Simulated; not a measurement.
# Timings for GeBr2: PBE and HSE06

The system is a crystal of composition GeBr2. A run at the HSE06 level (6 atoms, 4×4×4 k mesh) took 10 min, on 4 threads of an Arm Neoverse V2.

Cell: 6 atoms, space group P2_1/m, edges of 7.195, 4.063 and 7.440 Å, angles of 90°, 101.8° and 90°, 35.48 Å³ per atom. Single points with forces and stress, computed with an electronic-structure code. Settings: plane waves to 420 eV with PAW; a 4×4×4 k mesh; no spin polarisation. Each one ran with 4 threads of an Arm Neoverse V2.
- PBE: 3.1 s; gap 2.29 eV, pressure 0.0 GPa, largest force 0.005 eV/Å
- HSE06 (also bands on a path, DOS and populations): 10 min; gap 3.10 eV, pressure −0.7 GPa, largest force 0.193 eV/Å

No ratio is drawn from the two times, since the runs differ in settings. The gap is 0.81 eV wider with HSE06 than with PBE.

The HSE06 run was launched with `dft run input.yaml --threads 4 --pin off --max-ram 8192MiB --backend cpu --events-out ev --progress --plain --runs-dir out`.

Times are wall-clock times, each measured once on a host shared with other jobs, which makes it rough. The program was a development build of December 2026, and later builds may differ in speed. Gaps are read on the k mesh, which can miss the band edges. The results hold for the settings shown, and need not be converged.
